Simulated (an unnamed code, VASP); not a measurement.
# What r²SCAN cost for Cs2S3

The system is a crystal of composition Cs2S3. A relaxation of cell and atoms at the r²SCAN+rVV10 level (10 atoms, 4×4×4 k mesh) needed 2.4 min in the unnamed code, on 4 threads of an AMD EPYC 7R43 (Zen 3).

Starting cell: 10 atoms, space group R-3m, edges of 11.059 Å, angles of 35.6°, 41.01 Å³ per atom. Relaxation of cell and atoms, computed with the unnamed code. Settings: plane waves to 500 eV with PAW; a 4×4×4 k mesh; no spin polarisation. r²SCAN+rVV10 took 2.4 min on 4 threads of an AMD EPYC 7R43 (Zen 3). Result: relaxed volume 42.32 Å³/atom, no gap.

Another cell: 5 atoms, space group R-3m, edges of 6.335 Å, angles of 53.6°, 30.54 Å³ per atom. Single point with forces and stress, computed with VASP 6.6.1. Settings: plane waves to 500 eV with PAW (Cs_sv, S); a 3×3×3 k mesh; no spin polarisation; PBE. Result: no gap, pressure 0.1 GPa, largest force 0.019 eV/Å.

The r²SCAN+rVV10 run was launched with `dft run input.yaml --threads 4 --pin off --max-ram 4608MiB --backend cpu --events-out ev --progress --plain --runs-dir out`.

Each time is the wall time of a single run on a host shared with other jobs, which makes it rough. The unnamed code was a development build of December 2026, and later builds may differ in speed. The results hold for the settings shown, and need not be converged.
